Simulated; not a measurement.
Timings for Be2Zn3Te3: PBE and r²SCAN

The system is a crystal of composition Be2Zn3Te3. A run at the r²SCAN level (8 atoms, 12×12×4 k mesh) took 69 s, on 1 thread of an Intel Xeon Gold 6455B (Sapphire Rapids). Every run below took under five minutes.

Cell: 8 atoms, space group P3m1, edges of 4.081, 4.081 and 12.759 Å, angles of 90°, 90° and 120°, 23.00 Å³ per atom. Single points with forces and stress, run with an electronic-structure code. Settings: no spin polarisation. Each run used 1 thread of an Intel Xeon Gold 6455B (Sapphire Rapids).

Method  Basis        k mesh   Gap (eV)  Pressure (GPa)  Largest force (eV/Å)  Wall time
PBE     PAW, 420 eV  6×6×2    none      0.1             0.014                 6.8 s
r²SCAN  PAW, 500 eV  12×12×4  none      −1.2            0.243                 69 s

No ratio is drawn from the two times, since the runs differ in settings.

The r²SCAN run was launched with:
    dft run input.yaml --threads 1 --pin off --max-ram 2560MiB --backend cpu --events-out ev --progress --plain --runs-dir out

Each time is the wall time of a single run on a host shared with other jobs, which makes it rough. The times of the program are those of a development build of December 2026. The results hold for the settings shown, and need not be converged.
